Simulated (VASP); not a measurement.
# What PBE and r²SCAN cost for TcIr

The system is a crystal of composition TcIr. A run at the r²SCAN level (2 atoms, 10×10×5 k mesh) finished in 56 s in VASP, with 1 MPI rank on an Intel Xeon Platinum 8375C (Ice Lake). Every run below took under a minute.

Cell: 2 atoms, space group P-6m2, edges of 2.740, 2.740 and 4.355 Å, angles of 90°, 90° and 120°, 14.16 Å³ per atom. Single points with forces and stress, run with VASP 6.6.1. Settings: no spin polarisation.
- LDA (plane waves to 520 eV with PAW (Ir, Tc_pv); 14×14×8 mesh; also fields on a grid): 39 s with 1 MPI rank on an Intel Xeon Platinum 8259CL (Cascade Lake); no gap, pressure −10.3 GPa
- PBE (plane waves to 500 eV with PAW (Ir, Tc_pv); 10×10×5 mesh; also fields on a grid): 16 s with 1 MPI rank on an AMD EPYC 7R13 (Zen 3); no gap, pressure 4.2 GPa
- r²SCAN (plane waves to 520 eV with PAW (Ir, Tc_pv); 10×10×5 mesh): 56 s with 1 MPI rank on an Intel Xeon Platinum 8375C (Ice Lake); no gap, pressure −0.5 GPa

No ratio to PBE is drawn for r²SCAN, since the runs differ in hardware and settings. The time of r²SCAN includes a first step with PBE, which took 11 s. A busy host probably lengthened the run of PBE.

Each step of the r²SCAN run was launched with `mpirun -np 1 vasp_std > vasp.out`.

Each time is the wall time of a single run on a shared host, where other jobs can slow it. Results belong to these settings; their convergence is not shown here.
